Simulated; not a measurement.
# What PBE and CCSD(T) cost for CH3FSi2

CH3FSi2 has 7 atoms, and is taken here as neutral and with spin multiplicity 1. A run at the CCSD(T)/def2-TZVPP level (188 basis functions) finished in 25 s, on 2 threads of an Intel Xeon Platinum 8488C (Sapphire Rapids). Every run below took under a minute.

Neighbour distances: Si–F 1.59 Å, Si–C 1.66 to 1.67 Å, Si–H 1.47 to 1.48 Å. Single points, computed with an electronic-structure code. Settings: def2-TZVPP (188 functions). Hardware for each run: 2 threads of an Intel Xeon Platinum 8488C (Sapphire Rapids).
- PBE-D4: 1.3 s; energy −718.32548 hartree
- r²SCAN-D4: 2.4 s; energy −718.64975 hartree
- B3LYP-D4: 1.9 s; energy −718.82064 hartree
- PBE0-D4: 1.9 s; energy −718.37745 hartree, HOMO–LUMO gap 4.82 eV
- ωB97M-V: 5.0 s; energy −718.68187 hartree
- CCSD(T) (12 frozen orbitals): 25 s; energy −717.63502 hartree, correlation energy −0.69116 hartree

With matching settings and hardware, r²SCAN-D4 took about 1.9 times as long as PBE-D4, ωB97M-V about 3.9 times and CCSD(T) about 19 times.

The CCSD(T) run was launched with `dft run in.yaml --threads 2 --pin off --events-out ev --progress --plain --max-ram 4352MiB`.

Each time is the wall time of a single run on a shared host, where other jobs can slow it. The times of the program are those of a development build of December 2026. Unless noted, its times include a search for a lower state from other starts. The results hold for the settings shown, and need not be converged.
